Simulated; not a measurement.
How long does CCSD(T) take for C3H7NSi?

C3H7NSi (SMILES C#CN(C)[SiH3]) has 12 atoms, and is taken here as neutral and with spin multiplicity 1. A run at the CCSD(T)/def2-TZVPP level (264 basis functions) finished in 97 s, on 4 threads of an AMD EPYC 7R13 (Zen 3). Every run below took under five minutes.

Neighbour distances include: Si–N 1.74 Å, C–N 1.34 to 1.46 Å, C–C 1.20 Å, Si–H 1.48 to 1.49 Å. Single points, run with an electronic-structure code. Each run used 4 threads of an AMD EPYC 7R13 (Zen 3).

Method     Basis                       Energy (hartree)  Correlation energy (hartree)  HOMO–LUMO gap (eV)  Dipole (D)  Wall time  Notes
LDA        def2-TZVPP (264 functions)  −460.05265        –                             4.37                –           1.7 s
BLYP-D4    def2-TZVPP (264 functions)  −462.72333        –                             4.49                –           2.6 s
B97M-V     def2-TZVPP (264 functions)  −462.69605        –                             4.93                –           9.5 s
r²SCAN-D4  def2-TZVPP (264 functions)  −462.64655        –                             5.11                1.50        5.5 s      also forces
HSE06-D4   def2-TZVPP (264 functions)  −462.43241        –                             5.74                –           4.4 s
LC-ωPBE    def2-TZVPP (264 functions)  −462.56595        –                             11.29               –           2.9 s
PBE0-D4    def2-TZVPP (264 functions)  −462.44960        –                             6.51                –           3.6 s
B2PLYP     def2-TZVPP (264 functions)  −462.50830        –                             –                   –           6.5 s      9 frozen orbitals
MP2        def2-QZVPP (508 functions)  −461.95555        −0.86327                      –                   –           18 s       9 frozen orbitals
RPA@PBE    def2-TZVPP (264 functions)  −462.37313        −1.35383                      –                   –           4.9 s      9 frozen orbitals
CCSD(T)    def2-TZVPP (264 functions)  −461.96395        −0.88873                      –                   –           97 s       9 frozen orbitals

At the same numerical settings on the same kind of machine, B2PLYP/def2-TZVPP took about 3.9 times as long as LDA/def2-TZVPP, RPA@PBE/def2-TZVPP about 2.9 times and CCSD(T)/def2-TZVPP about 58 times. No ratio to LDA/def2-TZVPP is drawn for r²SCAN-D4/def2-TZVPP or MP2/def2-QZVPP, since the runs differ in settings.

The CCSD(T)/def2-TZVPP run was launched with:
    dft run in.yaml --threads 4 --pin off --events-out ev --progress --plain --max-ram 10444MiB

Times are wall-clock times, each measured once on a host shared with other jobs, which makes it rough. The program was a development build of December 2026, and later builds may differ in speed. Unless noted, its times include a search for a lower state from other starts. The results hold for the settings shown, and need not be converged.
